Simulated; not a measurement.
# How long does r²SCAN take for C2H8O3Si?

C2H8O3Si (SMILES OCCO[SiH2]O) has 14 atoms, and is taken here as neutral and with spin multiplicity 1. A run at the r²SCAN-D4/def2-SVP level (128 basis functions) took 2.1 s, on 2 threads of an Arm Neoverse V2. Every run below took under ten seconds.

Neighbour distances include: Si–O 1.62 to 1.63 Å, C–O 1.40 Å, C–C 1.53 Å, Si–H 1.46 Å. Single points, computed with an electronic-structure code. Each one ran with 2 threads of an Arm Neoverse V2.

| Method | Basis | Energy (hartree) | Wall time | Notes |
| --- | --- | --- | --- | --- |
| r²SCAN-D4 | def2-SVP (128 functions) | −595.73518 | 2.1 s | no search from other starts |
| HF | STO-3G (42 functions) | −586.61197 | 0.18 s |  |

No ratio is drawn from the two times, since the runs differ in settings.

The r²SCAN-D4/def2-SVP run was launched with `dft run input.yaml --threads 2 --pin off --max-ram 4350MiB --events-out events.jsonl --progress --plain --runs-dir runs`.

Each time is the wall time of a single run on a shared host, where other jobs can slow it. The times of the program are those of a development build of December 2026. Unless noted, its times include a search for a lower state from other starts. The results hold for the settings shown, and need not be converged.
